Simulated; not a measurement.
# C46H30S12Si2 at 3 levels of theory: results, times and hardware

C46H30S12Si2 has 90 atoms, and is taken here with a charge of −1 and with spin multiplicity 2. A run at the PBE0-D4/def2-SVP level (1046 basis functions) needed 26 s, on one NVIDIA H100 GPU and 11 threads of an AMD EPYC 7R13 (Zen 3). Every run below took under a minute.

Neighbour distances: C–S 1.73 to 1.77 Å, Si–C 1.84 to 1.88 Å, C–C 1.23 to 1.44 Å, C–H 1.09 to 1.10 Å. Single points, run with an electronic-structure code. Settings: def2-SVP (1046 functions); unrestricted; no search from other starts; density fitting. Each run used one NVIDIA H100 GPU and 11 threads of an AMD EPYC 7R13 (Zen 3).
- PBE-D4 (started from an earlier run): 12 s; energy −7121.02106 hartree
- B97M-V (started from an earlier run): 18 s; energy −7124.14228 hartree
- PBE0-D4: 26 s; energy −7121.56014 hartree

No ratio to PBE-D4 is drawn for B97M-V or PBE0-D4, because of different settings or a start from an earlier run.

The PBE0-D4 run was launched with `dft run in.yaml --threads 11 --pin off --events-out ev --progress --plain --max-ram 174080MiB --backend cuda --devices 0, --max-vram 75GiB`.

Times are wall-clock times, each measured once on a host shared with other jobs, which makes it rough. The program was a development build of December 2026, and later builds may differ in speed. The results hold for the settings shown, and need not be converged.
